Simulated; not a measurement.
# How long does HSE06 take for Hf32O63Cl?

The system is a supercell of composition Hf32O63Cl with a charge of −1 per cell. A run at the HSE06 level (96 atoms, 1×1×1 shifted k mesh) took 95 s, on one NVIDIA H100 GPU and 4 threads of an AMD EPYC 7R13 (Zen 3).

Cell: 96 atoms, edges of 10.192, 10.353 and 10.541 Å, angles of 90°, 99.6° and 90°, 11.42 Å³ per atom. Single points with forces, populations and analysis of states, computed with an electronic-structure code. Settings: a 1×1×1 shifted k mesh; no spin polarisation; symmetry off. Hardware for each run: one NVIDIA H100 GPU and 4 threads of an AMD EPYC 7R13 (Zen 3).

| Method | Basis | Gap (eV) | Largest force (eV/Å) | Wall time |
| --- | --- | --- | --- | --- |
| r²SCAN | PAW, 500 eV | 0.39 | 0.217 | 9.2 s |
| HSE06 | PAW, 420 eV | 0.73 | 0.560 | 95 s |

No cost ratio is given, since the runs differ in settings.

The HSE06 run was launched with `dft run in.yaml --threads 4 --pin off --max-ram 42750MiB --runs-dir r --events-out ev --progress --plain --backend cuda --devices 0, --max-vram 37GiB`.

Each time is the wall time of a single run on a host shared with other jobs, which makes it rough. Other jobs may have used the GPU too. The times of the program are those of a development build of December 2026. Gaps lie between the cell's highest filled and lowest empty level on the k mesh. The results hold for the settings shown, and need not be converged.
